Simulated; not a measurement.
# What PBE and r²SCAN cost for RuTl2N3

The system is a crystal of composition RuTl2N3. A run at the r²SCAN level (6 atoms, 12×12×4 k mesh) took 89 s, on 1 thread of an Arm Neoverse N1. Every run below took under five minutes.

Starting cell: 6 atoms, space group P-6m2, edges of 3.269, 3.269 and 10.695 Å, angles of 90°, 90° and 120°, 16.50 Å³ per atom. Relaxation of cell and atoms, run with an electronic-structure code. Settings: plane waves to 420 eV with PAW; a 12×12×4 k mesh; no spin polarisation. PBE took 3.6 min on 1 thread of an Arm Neoverse N1. Result: relaxed volume 16.63 Å³/atom, no gap.

Another cell: 6 atoms, space group P-6m2, edges of 3.259, 3.259 and 10.848 Å, angles of 90°, 90° and 120°, 16.63 Å³ per atom. Single point with forces and stress, run with an electronic-structure code. Settings: plane waves to 500 eV with PAW; a 12×12×4 k mesh; no spin polarisation. r²SCAN took 89 s on 1 thread of an Arm Neoverse N1. Result: no gap, pressure −2.6 GPa, largest force 0.181 eV/Å.

The r²SCAN run was launched with `dft run input.yaml --threads 1 --pin off --max-ram 2560MiB --backend cpu --events-out ev --progress --plain --runs-dir out`.

Each time is the wall time of a single run on a shared host, where other jobs can slow it. The program was a development build of December 2026, and later builds may differ in speed. The results hold for the settings shown, and need not be converged.
